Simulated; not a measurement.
# ZrN3H6F at 2 levels of theory: results, times and hardware

ZrN3H6F has 11 atoms, and is taken here as neutral and with spin multiplicity 1. A run at the r²SCAN-D4/def2-SVP level (117 basis functions) took 2.3 s, on 2 threads of an AMD EPYC 7B13 (Zen 3). Every run below took under ten seconds.

Neighbour distances include: Zr–F 1.92 Å, Zr–N 2.05 to 2.37 Å, N–N 1.46 Å, Zr–H 1.78 Å. Single points, computed with an electronic-structure code. Each one ran with 2 threads of an AMD EPYC 7B13 (Zen 3).

| Method | Basis | Energy (hartree) | HOMO–LUMO gap (eV) | Wall time | Notes |
| --- | --- | --- | --- | --- | --- |
| r²SCAN-D4 | def2-SVP (117 functions) | −314.53895 | 4.53 | 2.3 s | no search from other starts; core potential |
| HF | STO-3G (53 functions) | −3766.12255 | – | 0.51 s |  |

No ratio is drawn from the two times, since the runs differ in settings.

The r²SCAN-D4/def2-SVP run was launched with `dft run input.yaml --threads 2 --pin off --max-ram 5220MiB --events-out events.jsonl --progress --plain --runs-dir runs`.

Times are wall-clock times, each measured once on a host shared with other jobs, which makes it rough. The times of the program are those of a development build of December 2026. Unless noted, its times include a search for a lower state from other starts. Results belong to these settings; their convergence is not shown here.
